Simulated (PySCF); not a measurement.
# What PBE and PBE0 cost for C2H6ClGePSi

C2H6ClGePSi (SMILES P[SiH](Cl)C#[C][GeH3]) has 12 atoms, and is taken here as neutral and with spin multiplicity 1. An NMR calculation at the PBE0/pcSseg-1 level (177 basis functions) took 20 s in PySCF, on 1 thread of an Arm Neoverse V2. Every run below took under a minute.

Neighbour distances include: Ge–C 1.90 Å, Si–Cl 2.03 Å, Si–P 2.25 Å, Si–C 1.85 Å. NMR calculations with field gradients, computed with PySCF 2.14.0 (with in-house routines). Settings: density fitting. Hardware for each run: 1 thread of an Arm Neoverse V2.
- PBE (def2-SVPD, 201 functions; also a triplet excitation): 32 s; mean C shielding 86.7 ppm, mean H shielding 28.07 ppm, HOMO–LUMO gap 4.78 eV
- PBE0 (pcSseg-1, 177 functions): 20 s; mean C shielding 69.5 ppm, mean H shielding 28.27 ppm, HOMO–LUMO gap 6.81 eV

No cost ratio is given, since the runs differ in settings.

Each time is the wall time of a single run on a host shared with other jobs, which makes it rough. Results belong to these settings; their convergence is not shown here.
